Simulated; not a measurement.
# Timings for C7H7F6InO2: PBE, PBE0 and more

C7H7F6InO2 has 23 atoms, and is taken here with a charge of +1 and with spin multiplicity 2. A run at the PBE0-D4/def2-SVP level (271 basis functions) needed 25 s, on 4 threads of an Arm Neoverse V1.

Neighbour distances include: In–O 2.23 Å, In–C 2.14 Å, C–F 1.33 to 1.34 Å, C–O 1.26 Å. Single points, computed with an electronic-structure code. Settings: def2-SVP (271 functions); unrestricted; no search from other starts; core potential. Each one ran with 4 threads of an Arm Neoverse V1.
- PBE-D4 (started from an earlier run): 15 s; energy −1208.53790 hartree
- PBE0-D4: 25 s; energy −1208.53079 hartree

No cost ratio is given, since the runs differ in settings.

The starting geometry is the same as above. Geometry optimisation, run with an electronic-structure code. Settings: def2-SVP (271 functions); unrestricted; no search from other starts; core potential. r²SCAN-D4 took 6.1 min on 4 threads of an Arm Neoverse V1. Result: energy −1209.16638 hartree.

The PBE0-D4 run was launched with `dft run in.yaml --threads 4 --pin off --events-out ev --progress --plain --max-ram 6963MiB`.

Each time is the wall time of a single run on a shared host, where other jobs can slow it. The program was a development build of December 2026, and later builds may differ in speed. The results hold for the settings shown, and need not be converged.
